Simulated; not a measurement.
# How long does r²SCAN take for C5H2FNS?

C5H2FNS (SMILES C#Cc1cnc(F)s1) has 10 atoms, and is taken here as neutral and with spin multiplicity 1. A run at the r²SCAN-D4/def2-SVP level (126 basis functions) finished in 2.4 s, on 2 threads of an Intel Xeon at 2.7 GHz.

Neighbour distances include: C–S 1.75 Å, C–F 1.32 Å, C–N 1.28 to 1.35 Å, C–C 1.20 to 1.40 Å. Single points, computed with an electronic-structure code. Each run used 2 threads of an Intel Xeon at 2.7 GHz.

| Method | Basis | Energy (hartree) | Wall time | Notes |
| --- | --- | --- | --- | --- |
| r²SCAN-D4 | def2-SVP (126 functions) | −743.84389 | 2.4 s | no search from other starts |
| HF | STO-3G (46 functions) | −733.03353 | 0.39 s |  |

No ratio is drawn from the two times, since the runs differ in settings.

The r²SCAN-D4/def2-SVP run was launched with `dft run input.yaml --threads 2 --pin off --max-ram 4350MiB --events-out events.jsonl --progress --plain --runs-dir runs`.

Times are wall-clock times, each measured once on a host shared with other jobs, which makes it rough. The program was a development build of December 2026, and later builds may differ in speed. Unless noted, its times include a search for a lower state from other starts. Results belong to these settings; their convergence is not shown here.
